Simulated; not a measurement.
# What PBE and PBE0 cost for Ga8P8H22

Ga8P8H22 has 38 atoms, and is taken here as neutral and with spin multiplicity 3, which need not be its ground state. A run at the PBE0-D4/def2-SVP level (510 basis functions) took 25 s, on one NVIDIA H100 GPU and 2 threads of an AMD EPYC 7R13 (Zen 3). Every run below took under a minute.

Neighbour distances: Ga–P 2.37 to 2.46 Å, Ga–H 1.57 to 1.58 Å, P–H 1.43 Å. Single points, run with an electronic-structure code. Settings: def2-SVP (510 functions); unrestricted; no search from other starts; density fitting. Hardware for each run: one NVIDIA H100 GPU and 2 threads of an AMD EPYC 7R13 (Zen 3).

| Method | Energy (hartree) | Wall time | Notes |
| --- | --- | --- | --- |
| PBE-D4 | −18136.73725 | 13 s | started from an earlier run |
| PBE0-D4 | −18137.31152 | 25 s |  |

No cost ratio is given, since the runs differ in settings.

The PBE0-D4 run was launched with `dft run in.yaml --threads 2 --pin off --events-out ev --progress --plain --max-ram 32768MiB --backend cuda --devices 0, --max-vram 18GiB`.

Each time is the wall time of a single run on a shared host, where other jobs can slow it. Other jobs may have used the GPU too. The program was a development build of December 2026, and later builds may differ in speed. Results belong to these settings; their convergence is not shown here.
